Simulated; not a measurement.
# C4H11BFN: results and run times by method

C4H11BFN (SMILES CC(C)N(C)BF) has 18 atoms, and is taken here as neutral and with spin multiplicity 3, which need not be its ground state. A run at the PBE0/def2-SVPD level (231 basis functions) finished in 14 s, on 4 threads of an Arm Neoverse V2.

Neighbour distances include: B–F 1.34 Å, C–N 1.46 to 1.47 Å, C–C 1.54 Å, B–N 1.40 Å. Single point, run with an electronic-structure code. Settings: def2-SVPD (231 functions); unrestricted. PBE0 took 14 s on 4 threads of an Arm Neoverse V2. Result: energy −337.75976 hartree.

Another geometry was used too. Neighbour distances include: B–F 1.34 Å, C–N 1.45 to 1.46 Å, C–C 1.53 Å, B–N 1.38 Å. Single point, run with an electronic-structure code. Settings: def2-SVP (153 functions); unrestricted; no search from other starts. r²SCAN-D4 took 4.2 s on 4 threads of an Arm Neoverse V2. Result: energy −337.92817 hartree.

The PBE0/def2-SVPD run was launched with `dft run input.yaml --threads 4 --pin off --max-ram 7830MiB --events-out events.jsonl --progress --plain --runs-dir runs`.

Times are wall-clock times, each measured once on a host shared with other jobs, which makes it rough. The times of the program are those of a development build of December 2026. Unless noted, its times include a search for a lower state from other starts. The results hold for the settings shown, and need not be converged.
